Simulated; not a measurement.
Timings for BaSi6: PBE and r²SCAN

The system is a crystal of composition BaSi6. A relaxation of the atoms at the r²SCAN level (7 atoms, 7×7×7 k mesh) needed 95 s, on 2 threads of an Arm Neoverse V2, building on an earlier run.

Starting cell: 7 atoms, space group Pm-3m, edges of 5.058 Å, angles of 90°, 18.49 Å³ per atom. Relaxation of the atoms, computed with an electronic-structure code. Further output: DOS, Bader charges, populations and fields on a grid. Settings: plane waves to 500 eV with PAW; a 7×7×7 k mesh; no spin polarisation; started from an earlier run. r²SCAN took 95 s on 2 threads of an Arm Neoverse V2. Result: no gap.

Starting cell: 7 atoms, space group Pm-3m, edges of 5.206 Å, angles of 90°, 20.15 Å³ per atom. Relaxation of cell and atoms, computed with an electronic-structure code. Settings: plane waves to 420 eV with PAW; a 4×4×4 k mesh; no spin polarisation. PBE took 28 s on 1 thread of an Intel Xeon Platinum 8259CL (Cascade Lake). Result: relaxed volume 27.26 Å³/atom, no gap.

The r²SCAN run was launched with:
    dft run input.yaml --threads 2 --pin off --max-ram 2560MiB --backend cpu --events-out ev --progress --plain --runs-dir out

Each time is the wall time of a single run on a shared host, where other jobs can slow it. The times of the program are those of a development build of December 2026. Results belong to these settings; their convergence is not shown here.
